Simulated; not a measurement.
How long does CCSD(T) take for CH6BClGe?

CH6BClGe (SMILES B[CH2][GeH2][Cl]) has 10 atoms, and is taken here as neutral and with spin multiplicity 1. A run at the CCSD(T)/def2-TZVPP level (236 basis functions) finished in 2.6 min, on 4 threads of an Arm Neoverse V1. Every run below took under five minutes.

Neighbour distances include: Ge–Cl 2.16 Å, Ge–C 1.97 Å, B–C 1.53 Å, Ge–H 1.53 Å. Single points, run with an electronic-structure code. Hardware for each run: 4 threads of an Arm Neoverse V1.

Method     Basis                       Energy (hartree)  Correlation energy (hartree)  HOMO–LUMO gap (eV)  Dipole (D)  Wall time  Notes
PBE-D4     def2-TZVPP (236 functions)  −2603.22094       –                             4.50                0.94        2.8 s      also forces
r²SCAN-D4  def2-TZVPP (236 functions)  −2603.74734       –                             5.14                1.12        6.0 s      also forces
PBE0-D4    def2-TZVPP (236 functions)  −2603.33314       –                             6.73                –           3.6 s
ωB97M-V    def2-TZVPP (236 functions)  −2603.64325       –                             10.81               1.20        14 s       also forces
ωB97X-V    def2-TZVPP (236 functions)  −2603.55748       –                             11.19               –           9.0 s
B2PLYP     def2-TZVPP (236 functions)  −2603.26281       –                             –                   –           6.0 s      16 frozen orbitals
MP2        def2-QZVPP (453 functions)  −2602.06609       −1.02523                      –                   –           25 s       16 frozen orbitals
CCSD(T)    def2-TZVPP (236 functions)  −2601.78515       −0.80220                      –                   –           2.6 min    16 frozen orbitals

With matching settings and hardware, r²SCAN-D4/def2-TZVPP took about 2.2 times as long as PBE-D4/def2-TZVPP, and ωB97M-V/def2-TZVPP about 4.9 times. No ratio to PBE-D4/def2-TZVPP is drawn for the other higher levels, since the runs differ in settings.

The CCSD(T)/def2-TZVPP run was launched with:
    dft run in.yaml --threads 4 --pin off --events-out ev --progress --plain --max-ram 10444MiB

Times are wall-clock times, each measured once on a shared host, where other jobs can slow it. The times of the program are those of a development build of December 2026. Unless noted, its times include a search for a lower state from other starts. The results hold for the settings shown, and need not be converged.
